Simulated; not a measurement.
The cost of calculations on C14H14F2O3S2

C14H14F2O3S2 has 35 atoms, and is taken here with a charge of +1 and with spin multiplicity 2. A run at the PBE0-D4/def2-TZVP level (747 basis functions) took 18 s, on one NVIDIA H100 GPU and 2 threads of an AMD EPYC 7R13 (Zen 3).

Neighbour distances include: S–O 1.48 to 1.53 Å, C–S 1.81 to 1.82 Å, C–F 1.35 Å, C–C 1.40 to 1.41 Å. No bond of normal length joins C8H11S and C6H3F2O3S, which come within 2.34 Å. Single points, computed with an electronic-structure code. Settings: def2-TZVP (747 functions); unrestricted; no search from other starts; density fitting. Each one ran with one NVIDIA H100 GPU and 2 threads of an AMD EPYC 7R13 (Zen 3).

Method        Energy (hartree)  Wall time  Notes
PBE-D4        −1762.33555       27 s       started from an earlier run
CAM-B3LYP-D4  −1763.32844       16 s       started from an earlier run
PBE0-D4       −1762.39555       18 s

No ratio to PBE-D4 is drawn for CAM-B3LYP-D4 or PBE0-D4, because of different settings or a start from an earlier run.

The PBE0-D4 run was launched with:
    dft run in.yaml --threads 2 --pin off --events-out ev --progress --plain --max-ram 32768MiB --backend cuda --devices 0, --max-vram 18GiB

Times are wall-clock times, each measured once on a host shared with other jobs, which makes it rough. Other jobs may have used the GPU too. The times of the program are those of a development build of December 2026. Results belong to these settings; their convergence is not shown here.
